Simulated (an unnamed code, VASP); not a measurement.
# How long does r²SCAN take for GeAs3P?

The system is a crystal of composition GeAs3P. A relaxation of cell and atoms at the r²SCAN+rVV10 level (5 atoms, 6×6×4 k mesh) needed 4.3 min in the unnamed code, on 2 threads of an AMD EPYC 7R13 (Zen 3).

Starting cell: 5 atoms, space group Cm, edges of 3.890, 3.890 and 7.167 Å, angles of 103.8°, 103.8° and 89.5°, 20.43 Å³ per atom. Relaxation of cell and atoms, run with the unnamed code. Further output: fields on a grid. Settings: plane waves to 500 eV with PAW; a 6×6×4 k mesh; no spin polarisation. r²SCAN+rVV10 took 4.3 min on 2 threads of an AMD EPYC 7R13 (Zen 3). Result: relaxed volume 21.83 Å³/atom, no gap.

The cell is the same as at the start above. Single point with forces, stress and fields on a grid, computed with VASP 6.6.1. Settings: plane waves to 500 eV with PAW (As, Ge_d, P); a 6×6×4 k mesh; no spin polarisation; PBEsol. Result: no gap, pressure 0.2 GPa, largest force 0.042 eV/Å.

The r²SCAN+rVV10 run was launched with `dft run input.yaml --threads 2 --pin off --max-ram 20275MiB --backend cpu --events-out ev --progress --plain --runs-dir out`.

Times are wall-clock times, each measured once on a host shared with other jobs, which makes it rough. The times of the unnamed code are those of a development build of December 2026. The results hold for the settings shown, and need not be converged.
